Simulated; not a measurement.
# The cost of calculations on Mg32Sn3Si13

The system is a periodic cell of composition Mg32Sn3Si13. A run at the HSE06 level (96 atoms, 1×1×1 k mesh) finished in 40 s, on one NVIDIA GB200 GPU and 8 threads of an Arm Neoverse V2. Every run below took under a minute.

Cell: 96 atoms, space group P1, edges of 12.811 Å, angles of 90°, 21.90 Å³ per atom. Single point with forces, populations and analysis of states, run with an electronic-structure code. Settings: plane waves to 420 eV with PAW; a 1×1×1 k mesh; no spin polarisation. HSE06 took 40 s on one NVIDIA GB200 GPU and 8 threads of an Arm Neoverse V2. Result: gap 0.43 eV, largest force 0.036 eV/Å.

Starting cell: 96 atoms, space group P1, edges of 12.809 Å, angles of 90°, 21.89 Å³ per atom. Relaxation of the atoms and part of the cell, run with an electronic-structure code. Further output: populations. Settings: plane waves to 420 eV with PAW; a 1×1×1 shifted k mesh; no spin polarisation; symmetry off. PBEsol took 6.0 s on one NVIDIA GB200 GPU and 8 threads of an Arm Neoverse V2. Result: relaxed volume 21.90 Å³/atom, gap 0.46 eV.

The HSE06 run was launched with `dft run in.yaml --threads 8 --pin off --max-ram 118750MiB --runs-dir r --events-out ev --progress --plain --backend cuda --devices 0, --max-vram 170GiB`.

Each time is the wall time of a single run on a shared host, where other jobs can slow it. Other jobs may have used the GPU too. The program was a development build of December 2026, and later builds may differ in speed. Gaps are read on the k mesh, which can miss the band edges. Results belong to these settings; their convergence is not shown here.
